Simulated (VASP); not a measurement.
# Timings for PrMnIn: PBE and r²SCAN

The system is a crystal of composition PrMnIn. A run at the r²SCAN level (3 atoms, 4×4×4 k mesh) took 8.0 min in VASP, with 1 MPI rank on an Intel Xeon Platinum 8488C (Sapphire Rapids).

Cell: 3 atoms, space group P-6m2, edges of 4.840, 4.840 and 3.780 Å, angles of 90°, 90° and 120°, 25.56 Å³ per atom. Single points with forces and stress, run with VASP 6.6.1.

| Method | Basis | k mesh | Gap (eV) | Pressure (GPa) | Net moment (μB) | Wall time | Hardware | Notes |
| --- | --- | --- | --- | --- | --- | --- | --- | --- |
| PBE | PAW (In_d, Mn_pv, Pr), 600 eV | 6×6×7 | none | −9.6 | – | 2.4 min | 1 MPI rank, Intel Xeon | no spin polarisation |
| r²SCAN | PAW (In_d, Mn_pv, Pr), 800 eV | 4×4×4 | none | 0.7 | 1.36 | 8.0 min | 1 MPI rank, Intel Xeon Platinum 8488C (Sapphire Rapids) | spin-polarised; also populations |

No ratio is drawn from the two times, since the runs differ in hardware and settings. The time of r²SCAN includes a first step with PBE, which took 4.0 min.

Each step of the r²SCAN run was launched with `mpirun -np 1 vasp_std > vasp.out`.

Times are wall-clock times, each measured once on a host shared with other jobs, which makes it rough. Some runs may not have reached the lowest state. The results hold for the settings shown, and need not be converged.
